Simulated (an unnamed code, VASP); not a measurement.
# The cost of calculations on C24H4O4

The system is a slab of composition C24H4O4. A run at the HSE06 level (32 atoms, 4×3×1 k mesh) needed 12 s in the unnamed code, on one NVIDIA GB300 GPU and 8 threads of an Arm Neoverse V2.

Cell: 32 atoms, edges of 2.513, 3.554 and 29.321 Å, angles of 90°. Single point with forces, populations and analysis of states, computed with the unnamed code. Settings: plane waves to 420 eV with PAW; a 4×3×1 k mesh; no spin polarisation. HSE06 took 12 s on one NVIDIA GB300 GPU and 8 threads of an Arm Neoverse V2. Result: gap 5.37 eV, largest force 0.551 eV/Å.

The forces show that the atoms are well away from equilibrium.

The cell is the same as above. Single point with forces and stress, computed with VASP 6.6.1. Settings: plane waves to 520 eV with PAW (C, H, O); a 6×4×1 k mesh; no spin polarisation; PBEsol. Result: gap 3.92 eV, largest force 0.183 eV/Å.

The HSE06 run was launched with `dft run in.yaml --threads 8 --pin off --max-ram 118750MiB --runs-dir r --events-out ev --progress --plain --backend cuda --devices 0,`.

Times are wall-clock times, each measured once on a shared host, where other jobs can slow it. Other jobs may have used the GPU too. The times of the unnamed code are those of a development build of December 2026. Gaps lie between the cell's highest filled and lowest empty level on the k mesh. The results hold for the settings shown, and need not be converged.
